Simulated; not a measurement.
# What PBE and RPA@PBE cost for C23

C23 has 23 atoms, and is taken here with a charge of +1 and with spin multiplicity 2. A run at the RPA@PBE/def2-SVP level (322 basis functions) took 17 s, on one NVIDIA H100 GPU and 2 threads of an AMD EPYC 7R13 (Zen 3), building on an earlier run. Every run below took under a minute.

Neighbour distances: C–C 1.26 to 1.48 Å. Single points, run with an electronic-structure code. Settings: unrestricted; no search from other starts; started from an earlier run. Each run used one NVIDIA H100 GPU and 2 threads of an AMD EPYC 7R13 (Zen 3).

| Method | Basis | Energy (hartree) | Correlation energy (hartree) | Wall time | Notes |
| --- | --- | --- | --- | --- | --- |
| PBE-D4 | def2-SVP (322 functions) | −873.71524 | – | 22 s |  |
| r²SCAN-D4 | def2-TZVP (713 functions) | −875.15433 | – | 41 s | density fitting |
| PBE0-D4 | def2-SVP (322 functions) | −873.67248 | – | 24 s |  |
| MP2 | def2-SVP (322 functions) | −871.66325 | −2.41151 | 15 s | 23 frozen orbitals |
| RPA@PBE | def2-SVP (322 functions) | −873.17165 | −4.32364 | 17 s | 23 frozen orbitals |

No ratio to PBE-D4/def2-SVP is drawn for the higher levels, because of different settings or a start from an earlier run. ⟨S²⟩ of the unrestricted determinant reaches 7.35, against 0.75 for a pure spin state. A busy host probably lengthened the runs of PBE-D4/def2-SVP, PBE0-D4/def2-SVP and MP2/def2-SVP.

The RPA@PBE/def2-SVP run was launched with `dft run in.yaml --threads 2 --pin off --events-out ev --progress --plain --max-ram 32768MiB --backend cuda --devices 0, --max-vram 18GiB`.

Each time is the wall time of a single run on a shared host, where other jobs can slow it. Other jobs may have used the GPU too. The program was a development build of December 2026, and later builds may differ in speed. Results belong to these settings; their convergence is not shown here.
